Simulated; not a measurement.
# Timings for Zn2S2: PBE, PBE0 and more

Zn2S2 has 4 atoms, and is taken here with a charge of +1 and with spin multiplicity 2. A run at the PBE0-D4/def2-TZVP level (170 basis functions) needed 6.5 s, on 4 threads of an Arm Neoverse V2, building on an earlier run. Every run below took under ten seconds.

Neighbour distances: Zn–Zn 2.42 Å, Zn–S 2.24 Å. Single points, run with an electronic-structure code. Settings: def2-TZVP (170 functions); unrestricted; no search from other starts; started from an earlier run. Hardware for each run: 4 threads of an Arm Neoverse V2.

| Method | Energy (hartree) | Wall time |
| --- | --- | --- |
| PBE-D4 | −4354.10939 | 3.5 s |
| r²SCAN-D4 | −4354.89340 | 9.0 s |
| PBE0-D4 | −4354.19984 | 6.5 s |

No ratio to PBE-D4 is drawn for r²SCAN-D4 or PBE0-D4, because of a start from an earlier run.

The PBE0-D4 run was launched with `dft run in.yaml --threads 4 --pin off --events-out ev --progress --plain --max-ram 3916MiB`.

Times are wall-clock times, each measured once on a shared host, where other jobs can slow it. The times of the program are those of a development build of December 2026. Results belong to these settings; their convergence is not shown here.
